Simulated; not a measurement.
# Timings for AuPF4: ωB97X and PBE0

AuPF4 has 6 atoms, and is taken here with a charge of +1 and with spin multiplicity 2. A run at the PBE0/def2-TZVPD level (246 basis functions) finished in 65 s, on 2 threads of an Arm Neoverse V2.

Neighbour distances: Au–P 2.15 Å, Au–F 1.93 Å, P–F 1.57 Å. Single point, run with an electronic-structure code. Settings: def2-TZVPD (246 functions); unrestricted; core potential. PBE0 took 65 s on 2 threads of an Arm Neoverse V2. Result: energy −875.89686 hartree.

Another geometry was used too. Neighbour distances: Au–P 2.14 Å, Au–F 1.85 Å, P–F 1.52 to 1.70 Å. The geometry need not be a minimum. Single point with forces, run with an electronic-structure code. Settings: def2-mTZVPP (159 functions); unrestricted; core potential. ωB97X took 89 s on 4 threads of an Arm Neoverse N1. Result: energy −876.27352 hartree.

The PBE0/def2-TZVPD run was launched with `dft run input.yaml --threads 2 --pin off --max-ram 5220MiB --events-out events.jsonl --progress --plain --runs-dir runs`.

Times are wall-clock times, each measured once on a shared host, where other jobs can slow it. The times of the program are those of a development build of December 2026. Unless noted, its times include a search for a lower state from other starts. Results belong to these settings; their convergence is not shown here.
